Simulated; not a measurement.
# The cost of calculations on CH3LiSi3

CH3LiSi3 has 8 atoms, and is taken here as neutral and with spin multiplicity 1. A run at the r²SCAN-D4/def2-SVP level (92 basis functions) finished in 4.5 s, on 1 thread of an Arm Neoverse V2.

Neighbour distances include: Si–Si 2.19 to 2.31 Å, Si–C 1.82 Å, Li–Si 2.76 Å, Li–C 2.13 Å. No bond of normal length joins CH2LiSi3 and H, which come within 2.08 Å. Single points, run with an electronic-structure code. Each run used 1 thread of an Arm Neoverse V2.
- r²SCAN-D4 (def2-SVP, 92 functions; no search from other starts): 4.5 s; energy −915.30635 hartree
- HF (STO-3G, 40 functions): 0.52 s; energy −903.00072 hartree

No cost ratio is given, since the runs differ in settings.

The r²SCAN-D4/def2-SVP run was launched with `dft run input.yaml --threads 1 --pin off --max-ram 2610MiB --events-out events.jsonl --progress --plain --runs-dir runs`.

Times are wall-clock times, each measured once on a host shared with other jobs, which makes it rough. The times of the program are those of a development build of December 2026. Unless noted, its times include a search for a lower state from other starts. The results hold for the settings shown, and need not be converged.
